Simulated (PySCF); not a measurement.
# C5H10Br2 at 2 levels of theory: results, times and hardware

C5H10Br2 (SMILES CC(Br)CC(C)Br) has 17 atoms, and is taken here as neutral and with spin multiplicity 1. An NMR calculation at the PBE0/pcSseg-1 level (217 basis functions) needed 36 s in PySCF, on 1 thread of an Intel Xeon Platinum 8581C (Emerald Rapids). Every run below took under a minute.

Neighbour distances: C–Br 1.98 Å, C–C 1.52 to 1.53 Å, C–H 1.09 Å. NMR calculations, run with PySCF 2.14.0 (with in-house routines). Settings: density fitting. Each one ran with 1 thread of an Intel Xeon Platinum 8581C (Emerald Rapids).

| Method | Basis | Mean C shielding (ppm) | Mean H shielding (ppm) | HOMO–LUMO gap (eV) | Wall time |
| --- | --- | --- | --- | --- | --- |
| PBE0 | pcSseg-1 (217 functions) | 140.9 | 29.44 | 7.14 | 36 s |
| mPW1PW91 | cc-pVDZ (174 functions) | 153.0 | 29.58 | 7.20 | 28 s |

No cost ratio is given, since the runs differ in settings.

Times are wall-clock times, each measured once on a host shared with other jobs, which makes it rough. The results hold for the settings shown, and need not be converged.
